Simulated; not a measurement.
# How long does CCSD(T) take for CH4Cl2OSeSn?

CH4Cl2OSeSn (SMILES C[O][Sn]([Cl])([Cl])[SeH]) has 10 atoms, and is taken here as neutral and with spin multiplicity 1. A run at the CCSD(T)/def2-TZVPP level (300 basis functions) finished in 11 s, on one NVIDIA H100 GPU and 2 threads of an AMD EPYC 7R13 (Zen 3).

Neighbour distances include: Sn–Se 2.49 Å, Sn–Cl 2.31 to 2.32 Å, Sn–O 1.94 Å, C–O 1.42 Å. Single points, computed with an electronic-structure code. Settings: core potential. Each one ran with one NVIDIA H100 GPU and 2 threads of an AMD EPYC 7R13 (Zen 3).

| Method | Basis | Energy (hartree) | Correlation energy (hartree) | HOMO–LUMO gap (eV) | Dipole (D) | Wall time | Notes |
| --- | --- | --- | --- | --- | --- | --- | --- |
| PBE-D4 | def2-TZVPP (300 functions) | −3651.34018 | – | 3.33 | 1.53 | 4.4 s | also forces |
| r²SCAN-D4 | def2-TZVPP (300 functions) | −3652.15687 | – | 3.80 | 1.57 | 5.5 s | also forces |
| B3LYP-D4 | def2-TZVPP (300 functions) | −3652.35822 | – | 4.87 | 1.49 | 3.1 s | also forces |
| PBE0-D4 | def2-TZVPP (300 functions) | −3651.50316 | – | 5.41 | – | 3.1 s |  |
| ωB97X-V | def2-TZVPP (300 functions) | −3651.79057 | – | 9.82 | – | 5.5 s |  |
| B2PLYP | def2-TZVPP (300 functions) | −3651.26963 | – | – | – | 3.1 s | 25 frozen orbitals |
| MP2 | def2-QZVPP (545 functions) | −3649.51221 | −1.96403 | – | – | 8.0 s | 25 frozen orbitals |
| CCSD(T) | def2-TZVPP (300 functions) | −3648.93552 | −1.46906 | – | – | 11 s | 25 frozen orbitals |

No ratio to PBE-D4/def2-TZVPP is drawn for the higher levels, because of different settings or a GPU on a shared host.

The CCSD(T)/def2-TZVPP run was launched with `dft run in.yaml --threads 2 --pin off --events-out ev --progress --plain --max-ram 22528MiB --backend cuda --devices 0, --max-vram 18GiB`.

Each time is the wall time of a single run on a shared host, where other jobs can slow it. Other jobs may have used the GPU too. The program was a development build of December 2026, and later builds may differ in speed. Unless noted, its times include a search for a lower state from other starts. Results belong to these settings; their convergence is not shown here.
